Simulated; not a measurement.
# What HF and r²SCAN cost for AlSi2H2F

AlSi2H2F has 6 atoms, and is taken here as neutral and with spin multiplicity 1. A run at the r²SCAN-D4/def2-SVP level (78 basis functions) finished in 7.5 s, on 1 thread of an AMD EPYC (Zen 3). Every run below took under ten seconds.

Neighbour distances: Si–Si 2.21 Å, Al–Si 2.47 Å, Al–F 1.69 Å, Al–H 1.56 Å. Single points, run with an electronic-structure code. Hardware for each run: 1 thread of an AMD EPYC (Zen 3).
- r²SCAN-D4 (def2-SVP, 78 functions; no search from other starts): 7.5 s; energy −921.89469 hartree
- HF (STO-3G, 34 functions): 2.7 s; energy −909.22529 hartree

No cost ratio is given, since the runs differ in settings. A busy host probably lengthened the run of HF/STO-3G.

The r²SCAN-D4/def2-SVP run was launched with `dft run input.yaml --threads 1 --pin off --max-ram 2610MiB --events-out events.jsonl --progress --plain --runs-dir runs`.

Each time is the wall time of a single run on a host shared with other jobs, which makes it rough. The program was a development build of December 2026, and later builds may differ in speed. Unless noted, its times include a search for a lower state from other starts. The results hold for the settings shown, and need not be converged.
